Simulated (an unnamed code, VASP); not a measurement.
# How long does HSE06 take for Si63N?

The system is a supercell of composition Si63N. A run at the HSE06 level (64 atoms, 1×1×1 shifted k mesh) took 8.4 min in the unnamed code, on 7 threads of an Arm Neoverse V2.

Starting cell: 64 atoms, edges of 10.888 Å, angles of 90°, 20.17 Å³ per atom. Relaxation of the atoms, computed with the unnamed code. Settings: plane waves to 500 eV with PAW; a 2×2×2 shifted k mesh; no spin polarisation. r²SCAN took 2.2 min on 8 threads of an Intel Xeon 6975P-C (Granite Rapids). Result: no gap.

Another structure of this composition: 64 atoms, edges of 10.866 Å, angles of 90°, 20.04 Å³ per atom. Single point with forces, populations and analysis of states, run with the unnamed code. Settings: plane waves to 420 eV with PAW; a 1×1×1 shifted k mesh; spin-polarised; symmetry off. HSE06 took 8.4 min on 7 threads of an Arm Neoverse V2. Result: gap 0.50 eV, largest force 0.049 eV/Å, net moment 1.00 μB.

At one k point in this cell, the results of HSE06 may be off.

Another structure of this composition: 64 atoms, edges of 10.161, 10.690 and 14.247 Å, angles of 108.3°, 92.9° and 109.8°, 21.26 Å³ per atom. Single point with forces, stress and populations, computed with VASP 6.6.1. Settings: plane waves to 520 eV with PAW (N, Si); a 1×1×1 k mesh; spin-polarised; PBE. Result: pressure −0.5 GPa, largest force 0.031 eV/Å, net moment 0.98 μB.

The r²SCAN run was launched with `dft run input.yaml --threads 8 --pin off --max-ram 16384MiB --backend cpu --events-out ev --progress --plain --runs-dir out`.

Times are wall-clock times, each measured once on a shared host, where other jobs can slow it. The unnamed code was a development build of December 2026, and later builds may differ in speed. With spin, its times can include a search for a lower state. Gaps lie between the cell's highest filled and lowest empty level on the k mesh. Results belong to these settings; their convergence is not shown here.
